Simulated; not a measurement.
# Timings for C2H3OS: PBE, CCSD(T) and more

C2H3OS has 7 atoms, and is taken here with a charge of +1 and with spin multiplicity 1. A run at the CCSD(T)/def2-TZVPP level (177 basis functions) finished in 46 s, on 2 threads of an Arm Neoverse V2.

Neighbour distances: C–S 1.49 Å, C–O 1.29 Å, O–H 0.97 Å, C–H 1.08 to 1.11 Å. No bond of normal length joins CH2O and CHS, which come within 2.36 Å. Single points, computed with an electronic-structure code. Settings: def2-TZVPP (177 functions). Hardware for each run: 2 threads of an Arm Neoverse V2.

| Method | Energy (hartree) | Correlation energy (hartree) | HOMO–LUMO gap (eV) | Wall time | Notes |
| --- | --- | --- | --- | --- | --- |
| PBE-D4 | −550.69308 | – | – | 2.8 s |  |
| r²SCAN-D4 | −550.91996 | – | – | 6.0 s |  |
| B3LYP-D4 | −551.05909 | – | – | 2.6 s |  |
| PBE0-D4 | −550.71063 | – | 2.42 | 2.8 s |  |
| ωB97M-V | −550.95363 | – | – | 7.5 s |  |
| CCSD(T) | −550.26208 | −0.76352 | – | 46 s | 8 frozen orbitals |

On like hardware and at like settings, r²SCAN-D4 took about 2.1 times as long as PBE-D4, ωB97M-V about 2.7 times and CCSD(T) about 16 times.

The CCSD(T) run was launched with `dft run in.yaml --threads 2 --pin off --events-out ev --progress --plain --max-ram 4352MiB`.

Times are wall-clock times, each measured once on a host shared with other jobs, which makes it rough. The times of the program are those of a development build of December 2026. Unless noted, its times include a search for a lower state from other starts. Results belong to these settings; their convergence is not shown here.
